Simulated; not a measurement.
# How long does r²SCAN take for C2H2Al2B?

C2H2Al2B (SMILES [C-]#C[B]1[AlH][AlH]1) has 7 atoms, and is taken here with a charge of −1 and with spin multiplicity 1. A run at the r²SCAN-D4/def2-SVPD level (124 basis functions) finished in 2.8 s, on 2 threads of an Arm Neoverse V1. Every run below took under ten seconds.

Neighbour distances include: Al–Al 2.59 Å, Al–B 2.09 Å, C–C 1.26 Å, B–C 1.48 Å. Single points, run with an electronic-structure code. Each one ran with 2 threads of an Arm Neoverse V1.

| Method | Basis | Energy (hartree) | Wall time | Notes |
| --- | --- | --- | --- | --- |
| r²SCAN-D4 | def2-SVPD (124 functions) | −586.61535 | 2.8 s | no search from other starts |
| HF | STO-3G (35 functions) | −577.81037 | 0.52 s |  |

No cost ratio is given, since the runs differ in settings.

The r²SCAN-D4/def2-SVPD run was launched with `dft run input.yaml --threads 2 --pin off --max-ram 4350MiB --events-out events.jsonl --progress --plain --runs-dir runs`.

Each time is the wall time of a single run on a host shared with other jobs, which makes it rough. The times of the program are those of a development build of December 2026. Unless noted, its times include a search for a lower state from other starts. Results belong to these settings; their convergence is not shown here.
